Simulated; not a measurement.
# C3AlN3S3 at 10 levels of theory: results, times and hardware

C3AlN3S3 has 10 atoms, and is taken here as neutral and with spin multiplicity 1. A run at the CCSD(T)/def2-SVP level (156 basis functions) took 2.1 s, on one NVIDIA H100 GPU and 2 threads of an AMD EPYC 7R13 (Zen 3), building on an earlier run. Every run below took under ten seconds.

Neighbour distances: C–S 1.58 Å, Al–N 1.76 Å, C–N 1.20 Å. Single points, computed with an electronic-structure code. Settings: no search from other starts.

| Method | Basis | Energy (hartree) | Correlation energy (hartree) | HOMO–LUMO gap (eV) | Dipole (D) | Wall time | Hardware | Notes |
| --- | --- | --- | --- | --- | --- | --- | --- | --- |
| PBE-D4 | def2-TZVP (334 functions) | −1714.94958 | – | 3.44 | – | 2.7 s | 1 × NVIDIA H100 + 2 threads, AMD EPYC 7R13 (Zen 3) | started from an earlier run |
| revPBE-D4 | def2-TZVP (334 functions) | −1715.59252 | – | 3.49 | – | 2.0 s | 1 × NVIDIA H100 + 2 threads, AMD EPYC 7R13 (Zen 3) | started from an earlier run |
| r²SCAN-D4 | def2-TZVP (334 functions) | −1715.65000 | – | 3.91 | – | 3.0 s | 1 × NVIDIA H100 + 2 threads, AMD EPYC 7R13 (Zen 3) | started from an earlier run |
| HF | def2-TZVP (334 functions) | −1711.77432 | – | 10.80 | – | 2.4 s | 1 × NVIDIA H100 + 2 threads, AMD EPYC 7R13 (Zen 3) | started from an earlier run |
| B3LYP-D4 | 6-31G (106 functions) | −1715.54791 | – | 4.74 | – | 3.4 s | 2 threads, AMD EPYC 7R13 (Zen 3) |  |
| HSE06-D4 | def2-TZVP (334 functions) | −1715.00270 | – | 4.53 | – | 3.8 s | 1 × NVIDIA H100 + 2 threads, AMD EPYC 7R13 (Zen 3) | started from an earlier run |
| PBE0-D4 | def2-TZVP (334 functions) | −1715.04332 | – | 5.27 | 0.02 | 4.2 s | 1 × NVIDIA H100 + 2 threads, AMD EPYC 7R13 (Zen 3) | started from an earlier run; also forces |
| MP2 | def2-TZVP (334 functions) | −1713.34457 | −1.57023 | – | – | 2.1 s | 1 × NVIDIA H100 + 2 threads, AMD EPYC 7R13 (Zen 3) | 26 frozen orbitals; started from an earlier run |
| RPA@PBE | def2-TZVP (334 functions) | −1714.09782 | −2.44406 | – | – | 2.8 s | 1 × NVIDIA H100 + 2 threads, AMD EPYC 7R13 (Zen 3) | 26 frozen orbitals; started from an earlier run |
| CCSD(T) | def2-SVP (156 functions) | −1712.30069 | −1.34995 | – | – | 2.1 s | 1 × NVIDIA H100 + 2 threads, AMD EPYC 7R13 (Zen 3) | 26 frozen orbitals; started from an earlier run |

No ratio to PBE-D4/def2-TZVP is drawn for the higher levels, because of different hardware or settings or a start from an earlier run.

The CCSD(T)/def2-SVP run was launched with `dft run in.yaml --threads 2 --pin off --events-out ev --progress --plain --max-ram 22528MiB --backend cuda --devices 0, --max-vram 18GiB`.

Times are wall-clock times, each measured once on a host shared with other jobs, which makes it rough. Other jobs may have used the GPU too. The program was a development build of December 2026, and later builds may differ in speed. The results hold for the settings shown, and need not be converged.
